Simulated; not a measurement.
# What PBE and CCSD(T) cost for C2H6AlIO

C2H6AlIO (SMILES CC[O][AlH][I]) has 11 atoms, and is taken here as neutral and with spin multiplicity 1. A run at the CCSD(T)/def2-TZVPP level (269 basis functions) needed 7.2 min, on 4 threads of an Arm Neoverse V1. Every run below took under ten minutes.

Neighbour distances include: Al–I 2.47 Å, Al–O 1.67 Å, C–O 1.41 Å, C–C 1.51 Å. Single points, computed with an electronic-structure code. Settings: core potential. Each run used 4 threads of an Arm Neoverse V1.

| Method | Basis | Energy (hartree) | Correlation energy (hartree) | HOMO–LUMO gap (eV) | Dipole (D) | Wall time | Notes |
| --- | --- | --- | --- | --- | --- | --- | --- |
| PBE-D4 | def2-TZVPP (269 functions) | −695.02314 | – | 4.86 | 1.07 | 3.5 s | also forces |
| r²SCAN-D4 | def2-TZVPP (269 functions) | −695.36690 | – | 5.46 | 1.11 | 7.0 s | also forces |
| PBE0-D4 | def2-TZVPP (269 functions) | −695.08764 | – | 6.75 | – | 4.5 s |  |
| ωB97M-V | def2-TZVPP (269 functions) | −695.25909 | – | 10.50 | 1.08 | 16 s | also forces |
| ωB97X-V | def2-TZVPP (269 functions) | −695.26325 | – | 10.89 | – | 12 s |  |
| B2PLYP | def2-TZVPP (269 functions) | −694.95541 | – | – | – | 8.5 s | 12 frozen orbitals |
| MP2 | def2-QZVPP (503 functions) | −694.24790 | −1.37438 | – | – | 32 s | 12 frozen orbitals |
| CCSD(T) | def2-TZVPP (269 functions) | −694.05365 | −1.19581 | – | – | 7.2 min | 12 frozen orbitals |

At the same numerical settings on the same kind of machine, r²SCAN-D4/def2-TZVPP took about 2.0 times as long as PBE-D4/def2-TZVPP, and ωB97M-V/def2-TZVPP about 4.6 times. No ratio to PBE-D4/def2-TZVPP is drawn for the other higher levels, since the runs differ in settings.

The CCSD(T)/def2-TZVPP run was launched with `dft run in.yaml --threads 4 --pin off --events-out ev --progress --plain --max-ram 10444MiB`.

Times are wall-clock times, each measured once on a shared host, where other jobs can slow it. The times of the program are those of a development build of December 2026. Unless noted, its times include a search for a lower state from other starts. The results hold for the settings shown, and need not be converged.
